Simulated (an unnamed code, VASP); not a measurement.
# MgPt2Se3: results and run times by method

The system is a crystal of composition MgPt2Se3. A relaxation of cell and atoms at the r²SCAN+rVV10 level (6 atoms, 12×12×4 k mesh) took 1.9 min in the unnamed code, on 2 threads of an AMD EPYC 7R13 (Zen 3).

Starting cell: 6 atoms, space group P-3m1, edges of 3.872, 3.872 and 8.603 Å, angles of 90°, 90° and 120°, 18.61 Å³ per atom. Relaxation of cell and atoms, computed with the unnamed code. Settings: plane waves to 500 eV with PAW; a 12×12×4 k mesh; no spin polarisation. r²SCAN+rVV10 took 1.9 min on 2 threads of an AMD EPYC 7R13 (Zen 3). Result: relaxed volume 18.74 Å³/atom, no gap.

Another cell: 12 atoms, edges of 7.744, 3.861 and 8.627 Å, angles of 90°, 89.9° and 119.9°, 18.63 Å³ per atom. Single point with forces, stress and fields on a grid, run with VASP 6.6.1. Settings: plane waves to 600 eV with PAW (Mg, Pt, Se); a 6×6×2 k mesh; no spin polarisation; PBEsol. Result: no gap, pressure 0.0 GPa, largest force 0.014 eV/Å.

The r²SCAN+rVV10 run was launched with `dft run input.yaml --threads 2 --pin off --max-ram 20275MiB --backend cpu --events-out ev --progress --plain --runs-dir out`.

Each time is the wall time of a single run on a shared host, where other jobs can slow it. The times of the unnamed code are those of a development build of December 2026. Results belong to these settings; their convergence is not shown here.
